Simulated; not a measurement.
# What HF and r²SCAN cost for AlSiHS2

AlSiHS2 has 5 atoms, and is taken here as neutral and with spin multiplicity 1. A run at the r²SCAN-D4/def2-SVP level (77 basis functions) finished in 6.9 s, on 1 thread of an AMD EPYC (Zen 3).

Neighbour distances: Si–S 1.99 Å, Al–S 2.07 Å, Al–Si 2.50 Å, Al–H 1.56 Å. Single points, computed with an electronic-structure code. Each one ran with 1 thread of an AMD EPYC (Zen 3).
- r²SCAN-D4 (def2-SVP, 77 functions; no search from other starts): 6.9 s; energy −1328.41183 hartree
- HF (STO-3G, 37 functions): 1.2 s; energy −1311.45822 hartree

No ratio is drawn from the two times, since the runs differ in settings.

The r²SCAN-D4/def2-SVP run was launched with `dft run input.yaml --threads 1 --pin off --max-ram 2610MiB --events-out events.jsonl --progress --plain --runs-dir runs`.

Times are wall-clock times, each measured once on a host shared with other jobs, which makes it rough. The times of the program are those of a development build of December 2026. Unless noted, its times include a search for a lower state from other starts. Results belong to these settings; their convergence is not shown here.
